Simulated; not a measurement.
Timings for B2H4Cl2: PBE, PBE0 and more

B2H4Cl2 has 8 atoms, and is taken here with a charge of +1 and with spin multiplicity 2. A run at the PBE0-D4/def2-TZVP level (160 basis functions) needed 7.5 s, on 4 threads of an Intel Xeon at 2.5 GHz, building on an earlier run. Every run below took under ten seconds.

Neighbour distances: B–Cl 1.77 Å, B–B 1.77 Å, B–H 1.20 to 1.37 Å. Single points, run with an electronic-structure code. Settings: def2-TZVP (160 functions); unrestricted; no search from other starts; started from an earlier run. Each run used 4 threads of an Intel Xeon at 2.5 GHz.

Method     Energy (hartree)  Wall time
PBE-D4     −971.75177        5.5 s
r²SCAN-D4  −972.11002        8.0 s
PBE0-D4    −971.82374        7.5 s

No ratio to PBE-D4 is drawn for r²SCAN-D4 or PBE0-D4, because of a start from an earlier run.

The PBE0-D4 run was launched with:
    dft run in.yaml --threads 4 --pin off --events-out ev --progress --plain --max-ram 3916MiB

Times are wall-clock times, each measured once on a host shared with other jobs, which makes it rough. The times of the program are those of a development build of December 2026. Results belong to these settings; their convergence is not shown here.
